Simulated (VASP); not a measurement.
What PBE and HSE06 cost for GeI3

The system is a crystal of composition GeI3. A run at the HSE06 level (8 atoms, 2×2×2 k mesh) took 20 min in VASP, with 1 MPI rank on an Intel Xeon Platinum 8375C (Ice Lake).

Cell: 8 atoms, space group R-3, edges of 7.167, 7.167 and 8.503 Å, angles of 65.1°, 114.9° and 120°, 41.31 Å³ per atom. Single point with forces and stress, run with VASP 6.6.1. Settings: plane waves to 410 eV with PAW (Ge_d, I); a 2×2×2 k mesh; no spin polarisation. HSE06 took 20 min with 1 MPI rank on an Intel Xeon Platinum 8375C (Ice Lake). Result: gap 3.50 eV, pressure 3.7 GPa, largest force 0.998 eV/Å.

The forces show that the atoms are well away from equilibrium. The time of HSE06 includes a first step with PBE, which took 40 s.

Another cell: 8 atoms, space group R-3, edges of 8.912 Å, angles of 49.8°, 47.55 Å³ per atom. Single point with forces and stress, run with VASP 6.6.1. Settings: plane waves to 520 eV with PAW (Ge_d, I); a 3×3×3 k mesh; no spin polarisation. PBE took 5.3 min with 1 MPI rank on an AMD EPYC 7R13 (Zen 3). Result: gap 1.87 eV, pressure 0.3 GPa, largest force 0.336 eV/Å.

Each step of the HSE06 run was launched with:
    mpirun -np 1 vasp_std > vasp.out

Each time is the wall time of a single run on a host shared with other jobs, which makes it rough. Gaps are read on the k mesh, which can miss the band edges. The results hold for the settings shown, and need not be converged.
